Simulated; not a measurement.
# CuCd2O3: results and run times by method

The system is a crystal of composition CuCd2O3. A run at the r²SCAN level (6 atoms, 8×8×12 k mesh) took 6.6 min, on 1 thread of an Intel Xeon Platinum 8375C (Ice Lake). Every run below took under ten minutes.

Cell: 6 atoms, space group Cm, edges of 6.501, 6.501 and 3.400 Å, angles of 104.8°, 104.8° and 134°, 13.02 Å³ per atom. Single points with forces, stress, bands on a path, DOS, Bader charges, populations and fields on a grid, computed with an electronic-structure code. Settings: an 8×8×12 k mesh; no spin polarisation. Hardware for each run: 1 thread of an Intel Xeon Platinum 8375C (Ice Lake).

| Method | Basis | Gap (eV) | Pressure (GPa) | Largest force (eV/Å) | Wall time |
| --- | --- | --- | --- | --- | --- |
| PBE | PAW, 420 eV | none | 0.0 | 0.001 | 3.8 min |
| r²SCAN | PAW, 500 eV | none | −5.4 | 0.055 | 6.6 min |

No ratio is drawn from the two times, since the runs differ in settings.

The r²SCAN run was launched with `dft run input.yaml --threads 1 --pin off --max-ram 2560MiB --backend cpu --events-out ev --progress --plain --runs-dir out`.

Times are wall-clock times, each measured once on a shared host, where other jobs can slow it. The program was a development build of December 2026, and later builds may differ in speed. Results belong to these settings; their convergence is not shown here.
